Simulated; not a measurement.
# Timings for C4H10F3InO: PBE, RPA@PBE and more

C4H10F3InO has 19 atoms, and is taken here as neutral and with spin multiplicity 1. A run at the RPA@PBE/def2-TZVP level (358 basis functions) needed 3.5 s, on one NVIDIA H100 GPU and 2 threads of an AMD EPYC 7R13 (Zen 3), building on an earlier run.

Neighbour distances include: In–F 1.98 Å, In–O 2.27 Å, C–O 1.46 Å, C–C 1.52 Å. Single points, computed with an electronic-structure code. Settings: def2-TZVP (358 functions); no search from other starts; core potential; started from an earlier run. Hardware for each run: one NVIDIA H100 GPU and 2 threads of an AMD EPYC 7R13 (Zen 3).

| Method | Energy (hartree) | Correlation energy (hartree) | HOMO–LUMO gap (eV) | Dipole (D) | Wall time | Notes |
| --- | --- | --- | --- | --- | --- | --- |
| LDA | −719.40390 | – | 4.12 | – | 2.2 s |  |
| PBE-D4 | −723.09364 | – | 4.40 | 5.23 | 2.5 s | also forces |
| r²SCAN-D4 | −723.48306 | – | 4.99 | – | 2.4 s |  |
| HF | −720.00431 | – | 14.38 | – | 1.8 s |  |
| PBE0-D4 | −723.10894 | – | 6.98 | – | 1.9 s |  |
| r²SCAN0-D4 | −723.37703 | – | 7.36 | – | 2.6 s |  |
| MP2 | −721.96437 | −1.96006 | – | – | 3.0 s | 12 frozen orbitals |
| RPA@PBE | −722.90195 | −3.02945 | – | – | 3.5 s | 12 frozen orbitals |

No ratio to PBE-D4 is drawn for the higher levels, since the runs differ in settings.

The RPA@PBE run was launched with `dft run in.yaml --threads 2 --pin off --events-out ev --progress --plain --max-ram 31744MiB --backend cuda --devices 0, --max-vram 18GiB`.

Each time is the wall time of a single run on a shared host, where other jobs can slow it. Other jobs may have used the GPU too. The times of the program are those of a development build of December 2026. Results belong to these settings; their convergence is not shown here.
